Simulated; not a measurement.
# What PBE and PBE0 cost for In3Sb3

In3Sb3 has 6 atoms, and is taken here as neutral and with spin multiplicity 3, which need not be its ground state. A run at the PBE0-D4/def2-TZVP level (300 basis functions) needed 58 s, on 4 threads of an Arm Neoverse V2. Every run below took under a minute.

Neighbour distances: Sb–Sb 2.80 to 2.98 Å, In–Sb 3.00 to 3.31 Å, In–In 3.48 Å. Single points, run with an electronic-structure code. Settings: def2-TZVP (300 functions); unrestricted; no search from other starts; core potential. Each run used 4 threads of an Arm Neoverse V2.
- LDA (started from an earlier run): 7.0 s; energy −1289.37843 hartree
- PBE-D4 (started from an earlier run): 14 s; energy −1291.41222 hartree
- PBE0-D4: 58 s; energy −1291.41580 hartree

No ratio to PBE-D4 is drawn for PBE0-D4, since the runs differ in settings.

The PBE0-D4 run was launched with `dft run in.yaml --threads 4 --pin off --events-out ev --progress --plain --max-ram 6963MiB`.

Times are wall-clock times, each measured once on a host shared with other jobs, which makes it rough. The program was a development build of December 2026, and later builds may differ in speed. Results belong to these settings; their convergence is not shown here.
